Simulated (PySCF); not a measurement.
C5H4F8O: results and run times by method

C5H4F8O (SMILES FC(F)C(F)(F)COC(F)(F)C(F)F) has 18 atoms, and is taken here as neutral and with spin multiplicity 1. An NMR calculation at the PBE0/pcSseg-1 level (258 basis functions) finished in 30 s in PySCF, on 2 threads of an Intel Xeon 6975P-C (Granite Rapids). Every run below took under five minutes.

Neighbour distances: C–F 1.34 to 1.35 Å, C–O 1.35 to 1.41 Å, C–C 1.51 to 1.53 Å, C–H 1.10 Å. NMR calculations, run with PySCF 2.14.0 (with in-house routines). Settings: density fitting. Each one ran with 2 threads of an Intel Xeon 6975P-C (Granite Rapids).

Method  Basis                     Mean C shielding (ppm)  Mean H shielding (ppm)  HOMO–LUMO gap (eV)  Wall time  Notes
PBE0    pcSseg-1 (258 functions)  79.8                    26.37                   11.07               30 s       also field gradients
WP04    pcSseg-2 (560 functions)  60.5                    26.64                   9.87                1.9 min

No ratio is drawn from the two times, since the runs differ in settings.

Each time is the wall time of a single run on a host shared with other jobs, which makes it rough. Results belong to these settings; their convergence is not shown here.
